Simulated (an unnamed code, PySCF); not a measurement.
# C4H11BO2: results and run times by method

C4H11BO2 (SMILES CCCOB(C)O) has 18 atoms, and is taken here as neutral and with spin multiplicity 1. A run at the CCSD(T)/def2-SVP level (153 basis functions) finished in 41 s in the unnamed code, on 4 threads of an Arm Neoverse V1.

Neighbour distances include: C–O 1.41 Å, B–O 1.36 to 1.37 Å, C–C 1.52 Å, B–C 1.58 Å. Single points, computed with the unnamed code. Hardware for each run: 4 threads of an Arm Neoverse V1.

| Method | Basis | Energy (hartree) | Correlation energy (hartree) | Wall time | Notes |
| --- | --- | --- | --- | --- | --- |
| MP2 | def2-TZVPP (371 functions) | −333.81749 | −1.27525 | 9.3 s | 7 frozen orbitals |
| CCSD(T) | def2-SVP (153 functions) | −333.29147 | −1.12911 | 41 s | 7 frozen orbitals |

No ratio is drawn from the two times, since the runs differ in settings.

Another geometry was used too. Neighbour distances include: C–O 1.41 Å, B–O 1.36 to 1.37 Å, C–C 1.51 to 1.52 Å, B–C 1.57 Å. NMR calculation, computed with PySCF 2.14.0 (with in-house routines). Settings: pcSseg-1 (174 functions); density fitting; WP04. Result: mean C shielding 145.0 ppm, mean H shielding 30.04 ppm, HOMO–LUMO gap 9.02 eV.

Another geometry was used too. Neighbour distances include: C–O 1.41 Å, B–O 1.35 to 1.36 Å, C–C 1.52 to 1.53 Å, B–C 1.60 Å. Single point, computed with the unnamed code. Settings: def2-SVP (153 functions); no search from other starts. r²SCAN-D4 took 1.9 s on 4 threads of an Arm Neoverse V1. Result: energy −334.02040 hartree.

The CCSD(T)/def2-SVP run was launched with `dft run input.yaml --threads 4 --pin off --max-ram 7830MiB --events-out events.jsonl --progress --plain --runs-dir runs`.

Each time is the wall time of a single run on a host shared with other jobs, which makes it rough. The times of the unnamed code are those of a development build of December 2026. Unless noted, its times include a search for a lower state from other starts. The results hold for the settings shown, and need not be converged.
